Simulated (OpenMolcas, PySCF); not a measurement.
# CCl4 at 3 levels of theory: results, times and hardware

CCl4 has 5 atoms, and is taken here with a charge of −1 and with spin multiplicity 2. A run at the PBE0-D3(BJ)/ma-def2-TZVP level (199 basis functions) finished in PySCF, on 1 thread of an Arm Neoverse V1.

Neighbour distances: C–Cl 1.77 Å. Single points, computed with OpenMolcas 26.06. Settings: unrestricted. Hardware for each run: 1 thread of an Arm Neoverse V1.
- BLYP (cc-pVTZ, 166 functions; RICD fitting): 26 s; energy −1878.93329 hartree
- r²SCAN (cc-pCVDZ, 126 functions): 27 s; energy −1878.74904 hartree

No cost ratio is given, since the runs differ in settings. The highest filled level lies above zero in at least one run, where the extra charge is then held only by the finite basis.

Neighbour distances: C–Cl 1.77 Å. Single point, run with PySCF 2.14.0 (with in-house routines). Settings: ma-def2-TZVP (199 functions); unrestricted; density fitting; PBE0-D3(BJ) on 1 thread of an Arm Neoverse V1. Result: energy −1878.31372 hartree.

The highest filled level lies above zero in at least one run, where the extra charge is then held only by the finite basis.

The r²SCAN/cc-pCVDZ run was launched with `pymolcas job.inp > job.log`.

Times are wall-clock times, each measured once on a host shared with other jobs, which makes it rough. Results belong to these settings; their convergence is not shown here.
